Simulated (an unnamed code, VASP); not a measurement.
# MgCu19: results and run times by method

The system is a slab of composition MgCu19. A relaxation of the atoms at the r²SCAN+rVV10 level (20 atoms, 6×6×1 k mesh) needed 3.3 min in the unnamed code, on 4 threads of an Intel Xeon 6975P-C (Granite Rapids).

Starting cell: 20 atoms, edges of 5.040, 5.040 and 20.230 Å, angles of 90°, 90° and 120°. Relaxation of the atoms, run with the unnamed code. Settings: plane waves to 500 eV with PAW (an earlier set); a 6×6×1 k mesh; no spin polarisation. r²SCAN+rVV10 took 3.3 min on 4 threads of an Intel Xeon 6975P-C (Granite Rapids). Result: no gap.

Another structure of this composition, at the start: 20 atoms, edges of 4.975, 4.975 and 20.124 Å, angles of 90°, 90° and 120°. Relaxation of the atoms, computed with VASP 6.6.1. Settings: plane waves to 520 eV with PAW (Cu, Mg); a 6×6×1 k mesh; no spin polarisation; LDA. Result: no gap.

The r²SCAN+rVV10 run was launched with `dft run input.yaml --threads 4 --pin off --max-ram 10240MiB --backend cpu --events-out ev --progress --plain --runs-dir out`.

Times are wall-clock times, each measured once on a shared host, where other jobs can slow it. The times of the unnamed code are those of a development build of December 2026. Results belong to these settings; their convergence is not shown here.
